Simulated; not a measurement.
# CH4FNS at 2 levels of theory: results, times and hardware

CH4FNS (SMILES NCSF) has 8 atoms, and is taken here as neutral and with spin multiplicity 1. A run at the r²SCAN-D4/def2-SVP level (80 basis functions) took 1.1 s, on 2 threads of an Arm Neoverse V1. Every run below took under ten seconds.

Neighbour distances include: S–F 1.66 Å, C–S 1.86 Å, C–N 1.41 Å, N–H 1.01 Å. Single points, computed with an electronic-structure code. Each run used 2 threads of an Arm Neoverse V1.

| Method | Basis | Energy (hartree) | Wall time | Notes |
| --- | --- | --- | --- | --- |
| r²SCAN-D4 | def2-SVP (80 functions) | −592.85642 | 1.1 s | no search from other starts |
| HF | STO-3G (28 functions) | −584.63114 | 0.10 s |  |

No cost ratio is given, since the runs differ in settings.

The r²SCAN-D4/def2-SVP run was launched with `dft run input.yaml --threads 2 --pin off --max-ram 4350MiB --events-out events.jsonl --progress --plain --runs-dir runs`.

Times are wall-clock times, each measured once on a host shared with other jobs, which makes it rough. The program was a development build of December 2026, and later builds may differ in speed. Unless noted, its times include a search for a lower state from other starts. Results belong to these settings; their convergence is not shown here.
